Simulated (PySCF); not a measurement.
# C5H6O3 at 2 levels of theory: results, times and hardware

C5H6O3 (SMILES O=COC1CCC1=O) has 14 atoms, and is taken here as neutral and with spin multiplicity 1. An NMR calculation at the PBE0/cc-pVDZ level (142 basis functions) finished in 15 s in PySCF, on 1 thread of an Arm Neoverse V1. Every run below took under a minute.

Neighbour distances: C–O 1.19 to 1.42 Å, C–C 1.51 to 1.54 Å, C–H 1.09 to 1.10 Å. NMR calculations, computed with PySCF 2.14.0 (with in-house routines). Settings: density fitting. Hardware for each run: 1 thread of an Arm Neoverse V1.
- LDA (IGLO-II, 212 functions; continuum solvent, dimethylsulfoxide): 13 s; mean C shielding 75.9 ppm, mean H shielding 27.16 ppm, HOMO–LUMO gap 3.76 eV
- PBE0 (cc-pVDZ, 142 functions): 15 s; mean C shielding 100.3 ppm, mean H shielding 27.71 ppm, HOMO–LUMO gap 6.31 eV

No cost ratio is given, since the runs differ in settings.

Times are wall-clock times, each measured once on a host shared with other jobs, which makes it rough. Results belong to these settings; their convergence is not shown here.
